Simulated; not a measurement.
# The cost of calculations on Pb3H8O7

Pb3H8O7 has 18 atoms, and is taken here with a charge of −1 and with spin multiplicity 2. A run at the PBE0-D4/def2-SVP level (216 basis functions) took 41 s, on 4 threads of an Arm Neoverse N1. Every run below took under a minute.

Neighbour distances: Pb–Pb 3.53 Å, Pb–O 2.21 to 2.34 Å, O–H 0.97 to 1.08 Å. No bond of normal length joins Pb3H6O6 and H2O, which come within 1.42 Å. Single points, run with an electronic-structure code. Settings: def2-SVP (216 functions); unrestricted; no search from other starts; core potential. Each one ran with 4 threads of an Arm Neoverse N1.

| Method | Energy (hartree) | Wall time | Notes |
| --- | --- | --- | --- |
| PBE-D4 | −1109.40138 | 19 s | started from an earlier run |
| PBE0-D4 | −1109.26675 | 41 s |  |
| r²SCAN0-D4 | −1109.55742 | 46 s | started from an earlier run |

No ratio to PBE-D4 is drawn for PBE0-D4 or r²SCAN0-D4, because of different settings or a start from an earlier run. The highest filled level lies above zero in at least one run, where the extra charge is then held only by the finite basis.

The PBE0-D4 run was launched with `dft run in.yaml --threads 4 --pin off --events-out ev --progress --plain --max-ram 6963MiB`.

Times are wall-clock times, each measured once on a shared host, where other jobs can slow it. The program was a development build of December 2026, and later builds may differ in speed. Results belong to these settings; their convergence is not shown here.
